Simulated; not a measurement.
# How long does r²SCAN take for C2H3Ge?

C2H3Ge has 6 atoms, and is taken here as neutral and with spin multiplicity 2. A run at the r²SCAN-D4/def2-SVP level (75 basis functions) took 5.7 s, on 1 thread of an Arm Neoverse V2. Every run below took under ten seconds.

Neighbour distances: Ge–C 1.90 Å, C–C 1.22 Å, C–H 1.05 Å. No bond of normal length joins C2HGe, H and H, which come within 0.82 Å. Single points, computed with an electronic-structure code. Settings: unrestricted. Each run used 1 thread of an Arm Neoverse V2.

| Method | Basis | Energy (hartree) | Wall time | Notes |
| --- | --- | --- | --- | --- |
| r²SCAN-D4 | def2-SVP (75 functions) | −2154.48531 | 5.7 s | no search from other starts |
| HF | STO-3G (31 functions) | −2128.10072 | 0.84 s |  |

No cost ratio is given, since the runs differ in settings. ⟨S²⟩ of the unrestricted determinant reaches 1.06, against 0.75 for a pure spin state.

The r²SCAN-D4/def2-SVP run was launched with `dft run input.yaml --threads 1 --pin off --max-ram 2610MiB --events-out events.jsonl --progress --plain --runs-dir runs`.

Each time is the wall time of a single run on a shared host, where other jobs can slow it. The times of the program are those of a development build of December 2026. Unless noted, its times include a search for a lower state from other starts. The results hold for the settings shown, and need not be converged.
